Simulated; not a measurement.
Timings for CH4ClNOSi: PBE, CCSD(T) and more

CH4ClNOSi (SMILES NC(=O)[SiH2]Cl) has 9 atoms, and is taken here as neutral and with spin multiplicity 1. A run at the CCSD(T)/def2-TZVPP level (233 basis functions) took 2.1 min, on 4 threads of an Arm Neoverse V1. Every run below took under five minutes.

Neighbour distances include: Si–Cl 2.07 Å, Si–C 1.91 Å, C–O 1.22 Å, C–N 1.35 Å. Single points, run with an electronic-structure code. Each one ran with 4 threads of an Arm Neoverse V1.

Method     Basis                       Energy (hartree)  Correlation energy (hartree)  HOMO–LUMO gap (eV)  Dipole (D)  Wall time  Notes
PBE-D4     def2-TZVPP (233 functions)  −919.81968        –                             4.35                2.41        2.6 s      also forces
r²SCAN-D4  def2-TZVPP (233 functions)  −920.19804        –                             4.80                2.45        5.5 s      also forces
B3LYP-D4   def2-TZVPP (233 functions)  −920.39076        –                             6.37                2.45        4.8 s      also forces
PBE0-D4    def2-TZVPP (233 functions)  −919.88390        –                             6.83                –           3.2 s
ωB97X-V    def2-TZVPP (233 functions)  −920.17109        –                             11.51               –           8.0 s
B2PLYP     def2-TZVPP (233 functions)  −919.96603        –                             –                   –           6.0 s      13 frozen orbitals
MP2        def2-QZVPP (431 functions)  −919.10905        −0.97772                      –                   –           20 s       13 frozen orbitals
CCSD(T)    def2-TZVPP (233 functions)  −919.08343        −0.98166                      –                   –           2.1 min    13 frozen orbitals

At the same numerical settings on the same kind of machine, r²SCAN-D4/def2-TZVPP took about 2.2 times as long as PBE-D4/def2-TZVPP, and B3LYP-D4/def2-TZVPP about 1.9 times. No ratio to PBE-D4/def2-TZVPP is drawn for the other higher levels, since the runs differ in settings.

The CCSD(T)/def2-TZVPP run was launched with:
    dft run in.yaml --threads 4 --pin off --events-out ev --progress --plain --max-ram 10444MiB

Each time is the wall time of a single run on a host shared with other jobs, which makes it rough. The program was a development build of December 2026, and later builds may differ in speed. Unless noted, its times include a search for a lower state from other starts. Results belong to these settings; their convergence is not shown here.
